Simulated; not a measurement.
# What LDA and CCSD(T) cost for AlSiNH4

AlSiNH4 (SMILES [NH]1[AlH][SiH2]1) has 7 atoms, and is taken here as neutral and with spin multiplicity 1. A run at the CCSD(T)/def2-TZVPP level (171 basis functions) took 20 s, on 2 threads of an Arm Neoverse V1. Every run below took under a minute.

Neighbour distances include: Al–Si 2.30 Å, Si–N 1.76 Å, Al–N 1.77 Å, Si–H 1.49 Å. Single points, run with an electronic-structure code. Each one ran with 2 threads of an Arm Neoverse V1.

| Method | Basis | Energy (hartree) | Correlation energy (hartree) | HOMO–LUMO gap (eV) | Dipole (D) | Wall time | Notes |
| --- | --- | --- | --- | --- | --- | --- | --- |
| LDA | def2-TZVPP (171 functions) | −586.43272 | – | 3.56 | – | 1.1 s |  |
| revPBE-D4 | def2-TZVPP (171 functions) | −588.99860 | – | 3.72 | – | 1.9 s |  |
| B97M-V | def2-TZVPP (171 functions) | −588.97748 | – | 4.04 | – | 8.0 s |  |
| r²SCAN-D4 | def2-TZVPP (171 functions) | −589.03122 | – | 4.13 | 1.20 | 4.4 s | also forces |
| HSE06-D4 | def2-TZVPP (171 functions) | −588.79996 | – | 4.64 | – | 2.6 s |  |
| PBE0-D4 | def2-TZVPP (171 functions) | −588.81582 | – | 5.40 | – | 2.6 s |  |
| ωB97X-V | def2-TZVPP (171 functions) | −589.00886 | – | 9.48 | – | 7.0 s |  |
| PBE-QIDH | def2-TZVPP (171 functions) | −588.62851 | – | – | – | 4.2 s | 11 frozen orbitals |
| MP2 | def2-QZVPP (317 functions) | −588.11931 | −0.43759 | – | – | 11 s | 11 frozen orbitals |
| RPA@PBE | def2-TZVPP (171 functions) | −588.34309 | −0.72271 | – | – | 3.8 s | 11 frozen orbitals |
| CCSD(T) | def2-TZVPP (171 functions) | −588.12158 | −0.45874 | – | – | 20 s | 11 frozen orbitals |

With matching settings and hardware, PBE-QIDH/def2-TZVPP took about 3.7 times as long as LDA/def2-TZVPP, RPA@PBE/def2-TZVPP about 3.3 times and CCSD(T)/def2-TZVPP about 17 times. No ratio to LDA/def2-TZVPP is drawn for r²SCAN-D4/def2-TZVPP or MP2/def2-QZVPP, since the runs differ in settings.

The CCSD(T)/def2-TZVPP run was launched with `dft run in.yaml --threads 2 --pin off --events-out ev --progress --plain --max-ram 4352MiB`.

Times are wall-clock times, each measured once on a host shared with other jobs, which makes it rough. The times of the program are those of a development build of December 2026. Unless noted, its times include a search for a lower state from other starts. The results hold for the settings shown, and need not be converged.
